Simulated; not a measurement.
Timings for CsGeCl3: PBEsol and r²SCAN

The system is a crystal of composition CsGeCl3. A relaxation of cell and atoms at the r²SCAN+rVV10 level (10 atoms, 4×4×4 k mesh) needed 2.1 min, on 4 threads of an Arm Neoverse V1. Every run below took under five minutes.

Starting cell: 10 atoms, space group R-3m, edges of 8.624 Å, angles of 48.9°, 33.39 Å³ per atom. Relaxation of cell and atoms, computed with an electronic-structure code. Further output: fields on a grid. Settings: plane waves to 500 eV with PAW; a 4×4×4 k mesh; no spin polarisation. r²SCAN+rVV10 took 2.1 min on 4 threads of an Arm Neoverse V1. Result: relaxed volume 33.74 Å³/atom, gap 3.97 eV.

Starting cell: 10 atoms, space group R-3, edges of 8.197 Å, angles of 53°, 32.59 Å³ per atom. Relaxation of cell and atoms, computed with an electronic-structure code. Further output: fields on a grid. Settings: plane waves to 420 eV with PAW; a 4×4×4 k mesh; no spin polarisation. PBEsol took 63 s on 4 threads of an Arm Neoverse V1. Result: relaxed volume 33.39 Å³/atom, gap 3.67 eV.

The r²SCAN+rVV10 run was launched with:
    dft run input.yaml --threads 4 --pin off --max-ram 4608MiB --backend cpu --events-out ev --progress --plain --runs-dir out

Times are wall-clock times, each measured once on a host shared with other jobs, which makes it rough. The times of the program are those of a development build of December 2026. Gaps are read on the k mesh, which can miss the band edges. The results hold for the settings shown, and need not be converged.
